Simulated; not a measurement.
Timings for C3BF9O3: LDA, CCSD(T) and more

C3BF9O3 (SMILES FC(F)(F)OB(OC(F)(F)F)OC(F)(F)F) has 16 atoms, and is taken here as neutral and with spin multiplicity 1. A run at the CCSD(T)/def2-TZVPP level (496 basis functions) took 71 s, on one NVIDIA H100 GPU and 11 threads of an AMD EPYC 7R13 (Zen 3).

Neighbour distances: C–F 1.32 to 1.33 Å, C–O 1.36 Å, B–O 1.36 Å. Single points, computed with an electronic-structure code. Each run used one NVIDIA H100 GPU and 11 threads of an AMD EPYC 7R13 (Zen 3).

Method      Basis                       Energy (hartree)  Correlation energy (hartree)  HOMO–LUMO gap (eV)  Wall time  Notes
LDA         def2-TZVPP (496 functions)  −1255.69024       –                             8.20                1.8 s
revPBE-D4   def2-TZVPP (496 functions)  −1263.79382       –                             8.43                1.8 s
B97M-V      def2-TZVPP (496 functions)  −1263.81802       –                             9.56                2.4 s
r²SCAN-D4   def2-TZVPP (496 functions)  −1263.66006       –                             9.29                2.2 s      also forces
HSE06-D4    def2-TZVPP (496 functions)  −1262.90773       –                             10.57               2.4 s
PBE0-D4     def2-TZVPP (496 functions)  −1262.95962       –                             11.37               1.9 s
r²SCAN0-D4  def2-TZVPP (496 functions)  −1263.49036       –                             11.99               2.9 s
PBE-QIDH    def2-TZVPP (496 functions)  −1262.79141       –                             –                   2.8 s      16 frozen orbitals
MP2         def2-QZVPP (912 functions)  −1262.41653       −3.75543                      –                   4.2 s      16 frozen orbitals
RPA@PBE     def2-TZVPP (496 functions)  −1263.51751       −5.11793                      –                   2.9 s      16 frozen orbitals
CCSD(T)     def2-TZVPP (496 functions)  −1262.17193       −3.56528                      –                   71 s       16 frozen orbitals

No ratio to LDA/def2-TZVPP is drawn for the higher levels, because of different settings or a GPU on a shared host.

The CCSD(T)/def2-TZVPP run was launched with:
    dft run in.yaml --threads 11 --pin off --events-out ev --progress --plain --max-ram 120832MiB --backend cuda --devices 0, --max-vram 75GiB

Times are wall-clock times, each measured once on a shared host, where other jobs can slow it. The times of the program are those of a development build of December 2026. Unless noted, its times include a search for a lower state from other starts. Results belong to these settings; their convergence is not shown here.
